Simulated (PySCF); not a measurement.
# How long does PBE0 take for C5H6BrF?

C5H6BrF (SMILES FC1=C(Br)CCC1) has 13 atoms, and is taken here as neutral and with spin multiplicity 1. An NMR calculation at the PBE0/pcSseg-1 level (173 basis functions) needed 22 s in PySCF, on 1 thread of an Arm Neoverse V2. Every run below took under a minute.

Neighbour distances: C–Br 1.89 Å, C–F 1.34 Å, C–C 1.33 to 1.54 Å, C–H 1.09 Å. NMR calculations with field gradients, computed with PySCF 2.14.0 (with in-house routines). Settings: density fitting. Each one ran with 1 thread of an Arm Neoverse V2.
- BP86 (aug-cc-pVDZ, 228 functions; continuum solvent, chloroform; also a triplet excitation): 28 s; mean C shielding 121.5 ppm, mean H shielding 29.12 ppm, HOMO–LUMO gap 4.66 eV
- PBE0 (pcSseg-1, 173 functions; also fields on a grid): 22 s; mean C shielding 111.5 ppm, mean H shielding 29.28 ppm, HOMO–LUMO gap 7.16 eV

No cost ratio is given, since the runs differ in settings.

Each time is the wall time of a single run on a shared host, where other jobs can slow it. The results hold for the settings shown, and need not be converged.
